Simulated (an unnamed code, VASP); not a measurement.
# The cost of calculations on ZnAs

The system is a crystal of composition ZnAs. A run at the r²SCAN level (2 atoms, 11×11×11 k mesh) needed 1.8 min in VASP, with 1 MPI rank on an Intel Xeon Platinum 8375C (Ice Lake).

Cell: 2 atoms, space group Fm-3m, edges of 3.636 Å, angles of 60°, 16.99 Å³ per atom. Single point with forces, stress, bands on a path, DOS, Bader charges, populations and fields on a grid, computed with the unnamed code. Settings: plane waves to 420 eV with fully relativistic PAW; an 11×11×11 k mesh; noncollinear spin; started from an earlier run; PBEsol+SOC on 2 threads of an Arm Neoverse N1. Result: no gap, pressure 2.6 GPa.

Another cell: 2 atoms, space group Fm-3m, edges of 3.759 Å, angles of 60°, 18.79 Å³ per atom. Single point with fields on a grid, run with VASP 6.6.1. Settings: plane waves to 550 eV with PAW (As, Zn); an 11×11×11 k mesh; no spin polarisation. r²SCAN took 1.8 min with 1 MPI rank on an Intel Xeon Platinum 8375C (Ice Lake). Result: no gap, pressure −3.5 GPa.

The time of r²SCAN includes a first step with PBE, which took 24 s.

Each step of the r²SCAN run was launched with `mpirun -np 1 vasp_std > vasp.out`.

Each time is the wall time of a single run on a shared host, where other jobs can slow it. The unnamed code was a development build of December 2026. Results belong to these settings; their convergence is not shown here.
